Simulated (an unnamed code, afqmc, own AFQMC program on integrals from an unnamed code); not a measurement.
Timings for AlBH: PBE, CCSDT(Q) and more

AlBH has 3 atoms, and is taken here with a charge of +1 and with spin multiplicity 1. A run at the CCSDT(Q)/cc-pVTZ level (78 basis functions) finished in 28 s in the unnamed code, on 1 thread of an Arm Neoverse V1.

Neighbour distances: Al–B 2.08 Å, Al–H 1.60 Å. Single points, computed with the unnamed code.

Method         Basis                       Energy (hartree)  Correlation energy (hartree)  Wall time  Hardware                                             Notes
PBE            cc-pVTZ (78 functions)      −267.22186        –                             13 s       1 thread, Arm Neoverse V1                            unrestricted
r²SCAN         cc-pVTZ (78 functions)      −267.35658        –                             27 s       1 thread, Arm Neoverse V1                            unrestricted
HF             cc-pVTZ (78 functions)      −266.76960        –                             2.6 s      1 thread, Arm Neoverse V1                            unrestricted
B3LYP          cc-pVTZ (78 functions)      −267.43094        –                             9.5 s      1 thread, Arm Neoverse V1                            unrestricted
PBE0           cc-pVTZ (78 functions)      −267.24976        –                             8.5 s      1 thread, Arm Neoverse V1                            unrestricted
ωB97M-V        cc-pVTZ (78 functions)      −267.37271        –                             26 s       1 thread, Arm Neoverse V1                            unrestricted
B2PLYP         cc-pVTZ (78 functions)      −267.26025        –                             13 s       1 thread, Arm Neoverse V1                            6 frozen orbitals; unrestricted
RPA@PBE        cc-pVTZ (78 functions)      −266.99999        −0.25566                      23 s       1 thread, Arm Neoverse V1                            6 frozen orbitals; unrestricted
MRCISD+Q(6,4)  def2-SVP (37 functions)     −266.76802        –                             0.66 s     1 thread, AMD EPYC 7B13 (Zen 3)                      frozen core; no search from other starts
CCSD(T)        cc-pVTZ (78 functions)      −266.90241        −0.16224                      2.1 s      1 thread, Arm Neoverse V1                            6 frozen orbitals
CCSD(T)        def2-QZVPP (157 functions)  −266.91199        −0.16741                      22 s       1 thread, Intel Xeon Platinum 8259CL (Cascade Lake)  6 frozen orbitals
CCSDT          6-31G (24 functions)        −266.80339        −0.11297                      1.2 s      1 thread, Arm Neoverse V1                            6 frozen orbitals; also forces
CCSDT(Q)       cc-pVTZ (78 functions)      −266.90413        −0.16396                      28 s       1 thread, Arm Neoverse V1                            6 frozen orbitals
CCSDTQ         6-31G (24 functions)        −266.80386        −0.11343                      2.7 s      1 thread, Arm Neoverse V1                            6 frozen orbitals
full CI        6-31G (24 functions)        −266.80387        –                             1.5 s      1 thread, Arm Neoverse V1                            6 frozen orbitals
full CI        cc-pVDZ (37 functions)      −266.87641        –                             13 s       1 × NVIDIA H100 + 2 threads, AMD EPYC 7R13 (Zen 3)   6 frozen orbitals

At the same numerical settings on the same kind of machine, CCSDT(Q)/cc-pVTZ took about 13 times as long as CCSD(T)/cc-pVTZ. No ratio to CCSD(T)/cc-pVTZ is drawn for the other higher levels, since the runs differ in hardware or settings. ⟨S²⟩ of the unrestricted determinant reaches 0.91, against 0.00 for a pure spin state. CCSDT(Q)/cc-pVTZ lies 1.72 millihartree below CCSD(T)/cc-pVTZ. The T1 diagnostic reaches 0.047, so coupled cluster is less dependable here than usual.

The geometry is the same as above. Single point, computed with afqmc (an in-house AFQMC program). Settings: 6-31G (24 functions); 6 correlated electrons; integrals made beforehand. AFQMC/HF (phaseless, with the HF trial state; statistical error 1.33 millihartree) result: energy −266.80177 hartree.

The CCSDT(Q)/cc-pVTZ run was launched with:
    dft run in.yaml --threads 1 --pin off --events-out ev --progress --plain --max-ram 2393MiB

Times are wall-clock times, each measured once on a host shared with other jobs, which makes it rough. Other jobs may have used the GPU too. The unnamed code was a development build of December 2026, and later builds may differ in speed. Unless noted, its times include a search for a lower state from other starts. Results belong to these settings; their convergence is not shown here.
